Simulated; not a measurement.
Timings for BaSnF4: PBE and r²SCAN

The system is a crystal of composition BaSnF4. A relaxation of cell and atoms at the r²SCAN level (12 atoms, 6×6×2 k mesh) needed 4.4 min, on 1 thread of an Arm Neoverse V2. Every run below took under five minutes.

Starting cell: 12 atoms, space group P4/nmm, edges of 4.432, 4.432 and 11.386 Å, angles of 90°, 18.64 Å³ per atom. Relaxations of cell and atoms, run with an electronic-structure code. Settings: a 6×6×2 k mesh; no spin polarisation.

Method  Basis        Relaxed volume (Å³/atom)  Gap (eV)  Wall time  Hardware
PBE     PAW, 420 eV  18.90                     3.82      1.7 min    1 thread, Intel Xeon 6975P-C (Granite Rapids)
r²SCAN  PAW, 500 eV  17.37                     4.00      4.4 min    1 thread, Arm Neoverse V2

No ratio is drawn from the two times, since the runs differ in hardware and settings.

The r²SCAN run was launched with:
    dft run input.yaml --threads 1 --pin off --max-ram 2560MiB --backend cpu --events-out ev --progress --plain --runs-dir out

Each time is the wall time of a single run on a host shared with other jobs, which makes it rough. The program was a development build of December 2026, and later builds may differ in speed. Gaps are read on the k mesh, which can miss the band edges. Results belong to these settings; their convergence is not shown here.
